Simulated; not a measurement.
# How long does RPA@PBE take for Ga8N8H22?

Ga8N8H22 has 38 atoms, and is taken here as neutral and with spin multiplicity 1. A run at the RPA@PBE/def2-SVP level (478 basis functions) needed 18 s, on one NVIDIA H100 GPU and 2 threads of an AMD EPYC 7R13 (Zen 3), building on an earlier run. Every run below took under a minute.

Neighbour distances: Ga–N 1.94 to 2.03 Å, Ga–H 1.56 to 1.58 Å, N–H 1.02 to 1.03 Å. Single points, computed with an electronic-structure code. Settings: no search from other starts; started from an earlier run. Each run used one NVIDIA H100 GPU and 2 threads of an AMD EPYC 7R13 (Zen 3).
- PBE-D4 (def2-SVP, 478 functions; density fitting): 3.7 s; energy −15845.46896 hartree, HOMO–LUMO gap 5.44 eV
- r²SCAN-D4 (def2-TZVP, 764 functions; density fitting): 4.7 s; energy −15850.51160 hartree, HOMO–LUMO gap 5.93 eV
- HF (def2-TZVP, 764 functions; density fitting; also forces): 7.5 s; energy −15835.06562 hartree, HOMO–LUMO gap 12.82 eV, dipole 0.36 D
- PBE0-D4 (def2-SVP, 478 functions; density fitting): 4.1 s; energy −15845.84897 hartree, HOMO–LUMO gap 7.50 eV
- MP2 (def2-SVP, 478 functions; 80 frozen orbitals): 8.0 s; energy −15835.76540 hartree, correlation energy −3.18278 hartree
- RPA@PBE (def2-SVP, 478 functions; 80 frozen orbitals): 18 s; energy −15837.06993 hartree, correlation energy −4.77470 hartree

No ratio to PBE-D4/def2-SVP is drawn for the higher levels, because of different settings or a start from an earlier run.

The RPA@PBE/def2-SVP run was launched with `dft run in.yaml --threads 2 --pin off --events-out ev --progress --plain --max-ram 32768MiB --backend cuda --devices 0, --max-vram 18GiB`.

Times are wall-clock times, each measured once on a shared host, where other jobs can slow it. Other jobs may have used the GPU too. The times of the program are those of a development build of December 2026. Results belong to these settings; their convergence is not shown here.
